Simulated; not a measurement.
# How long does r²SCAN take for C2HAlCa?

C2HAlCa has 5 atoms, and is taken here as neutral and with spin multiplicity 1. A run at the r²SCAN-D4/def2-SVP level (75 basis functions) finished in 2.9 s, on 1 thread of an Arm Neoverse V1. Every run below took under ten seconds.

Neighbour distances include: Ca–Al 3.10 Å, Ca–C 2.23 to 2.45 Å, Al–C 1.92 Å, C–C 1.25 Å. Single points, computed with an electronic-structure code. Hardware for each run: 1 thread of an Arm Neoverse V1.
- r²SCAN-D4 (def2-SVP, 75 functions; no search from other starts): 2.9 s; energy −996.35644 hartree
- HF (STO-3G, 33 functions): 0.22 s; energy −984.12669 hartree

No cost ratio is given, since the runs differ in settings.

The r²SCAN-D4/def2-SVP run was launched with `dft run input.yaml --threads 1 --pin off --max-ram 2610MiB --events-out events.jsonl --progress --plain --runs-dir runs`.

Each time is the wall time of a single run on a shared host, where other jobs can slow it. The program was a development build of December 2026, and later builds may differ in speed. Unless noted, its times include a search for a lower state from other starts. The results hold for the settings shown, and need not be converged.
